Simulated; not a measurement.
YTl4: results and run times by method

The system is a periodic cell of composition YTl4. A run at the r²SCAN level (5 atoms, 8×6×6 k mesh) took 2.9 min, on 1 thread of an Intel Xeon Platinum 8488C (Sapphire Rapids). Every run below took under five minutes.

Cell: 5 atoms, edges of 4.573, 6.031 and 6.049 Å, angles of 82°, 67.7° and 67.8°, 28.57 Å³ per atom. Single points with forces, stress, bands on a path, DOS, Bader charges and populations, computed with an electronic-structure code. Settings: an 8×6×6 k mesh; no spin polarisation. Hardware for each run: 1 thread of an Intel Xeon Platinum 8488C (Sapphire Rapids).

Method  Basis        Gap (eV)  Pressure (GPa)  Largest force (eV/Å)  Wall time  Notes
PBE     PAW, 420 eV  none      0.0             0.002                 1.9 min    also fields on a grid
r²SCAN  PAW, 500 eV  none      −1.5            0.019                 2.9 min

No ratio is drawn from the two times, since the runs differ in settings.

The r²SCAN run was launched with:
    dft run input.yaml --threads 1 --pin off --max-ram 2560MiB --backend cpu --events-out ev --progress --plain --runs-dir out

Times are wall-clock times, each measured once on a host shared with other jobs, which makes it rough. The times of the program are those of a development build of December 2026. Results belong to these settings; their convergence is not shown here.
